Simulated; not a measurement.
# The cost of calculations on C5H4FNO

C5H4FNO (SMILES O=Cn1cccc1F) has 12 atoms, and is taken here as neutral and with spin multiplicity 1. A run at the CCSD(T)/def2-SVP level (132 basis functions) finished in 61 s, on 2 threads of an Arm Neoverse V1. Every run below took under five minutes.

Neighbour distances include: C–F 1.32 Å, C–O 1.20 Å, C–N 1.39 to 1.40 Å, C–C 1.36 to 1.44 Å. Single points, run with an electronic-structure code. Each one ran with 2 threads of an Arm Neoverse V1.

| Method | Basis | Energy (hartree) | Correlation energy (hartree) | Wall time | Notes |
| --- | --- | --- | --- | --- | --- |
| MP2 | def2-TZVPP (304 functions) | −422.01093 | −1.45378 | 18 s | 8 frozen orbitals |
| CCSD(T) | def2-SVP (132 functions) | −421.31375 | −1.24398 | 61 s | 8 frozen orbitals |

No cost ratio is given, since the runs differ in settings.

Another geometry was used too. Neighbour distances include: C–F 1.33 Å, C–O 1.20 Å, C–N 1.38 Å, C–C 1.35 to 1.43 Å. Single point, computed with an electronic-structure code. Settings: def2-SVP (132 functions); no search from other starts. r²SCAN-D4 took 3.9 s on 2 threads of an Arm Neoverse V1. Result: energy −422.20177 hartree, HOMO–LUMO gap 3.78 eV.

The CCSD(T)/def2-SVP run was launched with `dft run input.yaml --threads 2 --pin off --max-ram 5220MiB --events-out events.jsonl --progress --plain --runs-dir runs`.

Each time is the wall time of a single run on a host shared with other jobs, which makes it rough. The times of the program are those of a development build of December 2026. Unless noted, its times include a search for a lower state from other starts. The results hold for the settings shown, and need not be converged.
